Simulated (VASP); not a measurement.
# How long does HSE06 take for AlSi22P?

The system is an interface cell of composition AlSi22P. A run at the HSE06 level (24 atoms, 4×3×1 k mesh) took 16 min in VASP, with 4 MPI ranks on an Intel Xeon Platinum 8375C (Ice Lake).

Cell: 24 atoms, edges of 3.868, 5.470 and 23.028 Å, angles of 90°. Single points with forces and stress, computed with VASP 6.6.1. Settings: plane waves to 400 eV with PAW (Al, P, Si); no spin polarisation.
- PBEsol (6×4×1 mesh; also fields on a grid): 3.6 min with 1 MPI rank on an AMD EPYC (Zen 5); gap 0.47 eV, largest force 0.007 eV/Å
- HSE06 (4×3×1 mesh; PRECFOCK = Fast): 16 min with 4 MPI ranks on an Intel Xeon Platinum 8375C (Ice Lake); gap 1.16 eV, largest force 0.046 eV/Å

No cost ratio is given, since the runs differ in hardware and settings. The time of HSE06 includes a first step with PBE, which took 61 s.

Each step of the HSE06 run was launched with `mpirun -np 4 vasp_std > vasp.out`.

Times are wall-clock times, each measured once on a host shared with other jobs, which makes it rough. Gaps lie between the cell's highest filled and lowest empty level on the k mesh. The results hold for the settings shown, and need not be converged.
